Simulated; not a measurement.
# Pd6Ag at 7 levels of theory: results, times and hardware

Pd6Ag has 7 atoms, and is taken here with a charge of −1 and with spin multiplicity 1. A run at the MP2/def2-TZVPD level (280 basis functions) finished in 19 s, on 4 threads of an Arm Neoverse V2, building on an earlier run. Every run below took under five minutes.

Neighbour distances: Pd–Ag 2.64 to 2.75 Å, Pd–Pd 2.62 to 2.92 Å. Single points, computed with an electronic-structure code. Settings: def2-TZVPD (280 functions); no search from other starts; core potential; started from an earlier run. Hardware for each run: 4 threads of an Arm Neoverse V2.

| Method | Energy (hartree) | Correlation energy (hartree) | HOMO–LUMO gap (eV) | Wall time | Notes |
| --- | --- | --- | --- | --- | --- |
| BLYP-D4 | −914.55476 | – | – | 16 s |  |
| PBE-D4 | −914.88576 | – | – | 14 s | also forces |
| r²SCAN-D4 | −915.02144 | – | – | 28 s |  |
| HF | −908.32404 | – | 5.85 | 12 s |  |
| PBE0-D4 | −914.58432 | – | 1.24 | 1.7 min |  |
| PBE-QIDH | −913.66761 | – | – | 36 s | no frozen orbitals |
| MP2 | −911.97368 | −3.64965 | – | 19 s | no frozen orbitals |

No ratio to PBE-D4 is drawn for the higher levels, since the runs differ in settings. The highest filled level lies above zero in at least one run, where the extra charge is then held only by the finite basis.

The MP2 run was launched with `dft run in.yaml --threads 4 --pin off --events-out ev --progress --plain --max-ram 4787MiB`.

Times are wall-clock times, each measured once on a host shared with other jobs, which makes it rough. The times of the program are those of a development build of December 2026. The results hold for the settings shown, and need not be converged.
